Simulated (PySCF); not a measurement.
Timings for C7H11Tl: M06-L and ωB97X

C7H11Tl has 19 atoms, and is taken here as neutral and with spin multiplicity 1. A run at the ωB97X level (179 basis functions) needed 17 s in PySCF, on 4 threads of an Arm Neoverse V1, building on an earlier run. Every run below took under a minute.

Neighbour distances: Tl–C 2.18 to 2.64 Å, C–C 1.40 to 1.43 Å, C–H 1.09 to 1.10 Å. Single points with forces, run with PySCF 2.14.0. Settings: Tl def2-SVP with ECP60, C def2-SVP, H def2-SVP (179 functions); density fitting; started from an earlier run. Hardware for each run: 4 threads of an Arm Neoverse V1.

Method  Energy (hartree)  HOMO–LUMO gap (eV)  Dipole (D)  Wall time
M06-L   −445.67026        3.14                4.39        24 s
ωB97X   −445.55407        8.53                4.43        17 s

No cost ratio is given, because of a start from an earlier run.

The ωB97X run was launched with:
    OMP_NUM_THREADS=4 python run.py

Each time is the wall time of a single run on a shared host, where other jobs can slow it. The results hold for the settings shown, and need not be converged.
